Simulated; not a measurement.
Timings for GeC2N4: PBE, HSE06 and more

The system is a crystal of composition GeC2N4. A run at the HSE06 level (14 atoms, 2×6×4 k mesh) needed 42 s, on one NVIDIA H100 GPU and 2 threads of an AMD EPYC 7R13 (Zen 3).

Cell: 14 atoms, space group Pm, edges of 7.292, 2.656 and 6.758 Å, angles of 90°, 122.3° and 90°, 7.91 Å³ per atom. Single points with forces, stress and bands on a path, run with an electronic-structure code. Settings: no spin polarisation. Each run used one NVIDIA H100 GPU and 2 threads of an AMD EPYC 7R13 (Zen 3).

Method  Basis        k mesh  Gap (eV)  Pressure (GPa)  Largest force (eV/Å)  Wall time  Notes
PBE     PAW, 420 eV  4×10×4  1.92      6.3             0.447                 2.4 s
r²SCAN  PAW, 500 eV  4×10×4  2.25      0.0             0.001                 3.1 s      also fields on a grid
HSE06   PAW, 420 eV  2×6×4   3.35      −4.5            0.334                 42 s
PBE0    PAW, 420 eV  2×6×4   4.12      −4.6            0.354                 43 s

No ratio to PBE is drawn for r²SCAN, HSE06 or PBE0, since the runs differ in settings.

Starting cell: 14 atoms, space group Pm, edges of 7.362, 2.675 and 6.785 Å, angles of 90°, 122.5° and 90°, 8.05 Å³ per atom. Relaxation of cell and atoms, computed with an electronic-structure code. Further output: fields on a grid. Settings: plane waves to 500 eV with PAW; a 4×8×4 k mesh; no spin polarisation. r²SCAN took 10 s on one NVIDIA H100 GPU and 2 threads of an AMD EPYC 7R13 (Zen 3). Result: relaxed volume 7.91 Å³/atom, gap 2.25 eV.

Each time is the wall time of a single run on a shared host, where other jobs can slow it. Other jobs may have used the GPU too. The program was a development build of December 2026, and later builds may differ in speed. Gaps are read on the k mesh, which can miss the band edges. Results belong to these settings; their convergence is not shown here.
